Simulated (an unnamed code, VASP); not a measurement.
# Na31: PBEsol and r²SCAN

The system is a supercell of composition Na31. A relaxation of the atoms at the r²SCAN level (31 atoms, 3×3×3 k mesh) finished in 2.1 min in the unnamed code, on 8 threads of an Intel Xeon at 2.1 GHz (Emerald Rapids).

Starting cell: 31 atoms, edges of 11.945 Å, angles of 60°, 38.88 Å³ per atom. Relaxation of the atoms, run with the unnamed code. Further output: fields on a grid. Settings: plane waves to 500 eV with PAW; a 3×3×3 k mesh; no spin polarisation. r²SCAN took 2.1 min on 8 threads of an Intel Xeon at 2.1 GHz (Emerald Rapids). Result: no gap.

Another structure of this composition, at the start: 31 atoms, edges of 11.794 Å, angles of 60°, 37.42 Å³ per atom. Relaxation of the atoms, computed with VASP 6.6.1. Settings: plane waves to 520 eV with PAW (Na_pv); a 3×3×3 k mesh; no spin polarisation; PBEsol. Result: no gap.

The r²SCAN run was launched with `dft run input.yaml --threads 8 --pin off --max-ram 20480MiB --backend cpu --events-out ev --progress --plain --runs-dir out`.

Each time is the wall time of a single run on a host shared with other jobs, which makes it rough. The unnamed code was a development build of December 2026, and later builds may differ in speed. The results hold for the settings shown, and need not be converged.
